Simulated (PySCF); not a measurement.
The cost of calculations on C6H7Cl

C6H7Cl (SMILES C#CCC(=C)CCl) has 14 atoms, and is taken here as neutral and with spin multiplicity 1. An NMR calculation at the PBE0/pcSseg-1 level (161 basis functions) finished in 16 s in PySCF, on 1 thread of an Arm Neoverse V1. Every run below took under a minute.

Neighbour distances: C–Cl 1.80 Å, C–C 1.20 to 1.51 Å, C–H 1.05 to 1.09 Å. NMR calculations, run with PySCF 2.14.0 (with in-house routines). Settings: pcSseg-1 (161 functions); density fitting. Each run used 1 thread of an Arm Neoverse V1.

Method   Mean C shielding (ppm)  Mean H shielding (ppm)  HOMO–LUMO gap (eV)  Wall time  Notes
HCTH407  100.9                   27.77                   5.05                30 s
revPBE   98.5                    27.84                   5.02                27 s       also field gradients
PBE0     100.5                   27.78                   7.21                16 s

No ratio to HCTH407 is drawn for PBE0, since the runs differ in settings.

Each time is the wall time of a single run on a shared host, where other jobs can slow it. The results hold for the settings shown, and need not be converged.
